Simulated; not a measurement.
# What PBE and PBE0 cost for C7H19NSi

C7H19NSi has 28 atoms, and is taken here as neutral and with spin multiplicity 3, which need not be its ground state. A run at the PBE0-D4/def2-TZVP level (399 basis functions) took 14 s, on one NVIDIA H100 GPU and 2 threads of an AMD EPYC 7R13 (Zen 3).

Neighbour distances include: Si–N 1.75 Å, Si–C 1.88 to 1.89 Å, C–N 1.47 Å, C–C 1.53 to 1.54 Å. Single points, run with an electronic-structure code. Settings: def2-TZVP (399 functions); unrestricted; no search from other starts. Each one ran with one NVIDIA H100 GPU and 2 threads of an AMD EPYC 7R13 (Zen 3).
- PBE-D4 (started from an earlier run): 8.0 s; energy −621.83491 hartree
- r²SCAN-D4 (started from an earlier run): 10 s; energy −622.20224 hartree
- PBE0-D4: 14 s; energy −621.91036 hartree

No ratio to PBE-D4 is drawn for r²SCAN-D4 or PBE0-D4, because of different settings or a start from an earlier run.

The PBE0-D4 run was launched with `dft run in.yaml --threads 2 --pin off --events-out ev --progress --plain --max-ram 22528MiB --backend cuda --devices 0, --max-vram 18GiB`.

Each time is the wall time of a single run on a shared host, where other jobs can slow it. Other jobs may have used the GPU too. The program was a development build of December 2026, and later builds may differ in speed. The results hold for the settings shown, and need not be converged.
